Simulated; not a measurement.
# How long does r²SCAN take for GaBSiHF?

GaBSiHF (SMILES FB=[SiH][Ga]) has 5 atoms, and is taken here as neutral and with spin multiplicity 3, which need not be its ground state. A run at the r²SCAN-D4/def2-SVP level (83 basis functions) took 3.6 s, on 1 thread of an Intel Xeon Platinum 8375C (Ice Lake).

Neighbour distances: Ga–Si 2.63 Å, B–Si 1.91 Å, B–F 1.45 Å, Si–H 1.50 Å. Single points, computed with an electronic-structure code. Settings: unrestricted. Each run used 1 thread of an Intel Xeon Platinum 8375C (Ice Lake).
- r²SCAN-D4 (def2-SVP, 83 functions; no search from other starts): 3.6 s; energy −2339.02995 hartree
- HF (STO-3G, 38 functions): 9.6 s; energy −2309.47665 hartree

No cost ratio is given, since the runs differ in settings. ⟨S²⟩ of the unrestricted determinant reaches 3.10, against 2.00 for a pure spin state.

The r²SCAN-D4/def2-SVP run was launched with `dft run input.yaml --threads 1 --pin off --max-ram 2610MiB --events-out events.jsonl --progress --plain --runs-dir runs`.

Each time is the wall time of a single run on a host shared with other jobs, which makes it rough. The times of the program are those of a development build of December 2026. Unless noted, its times include a search for a lower state from other starts. Results belong to these settings; their convergence is not shown here.
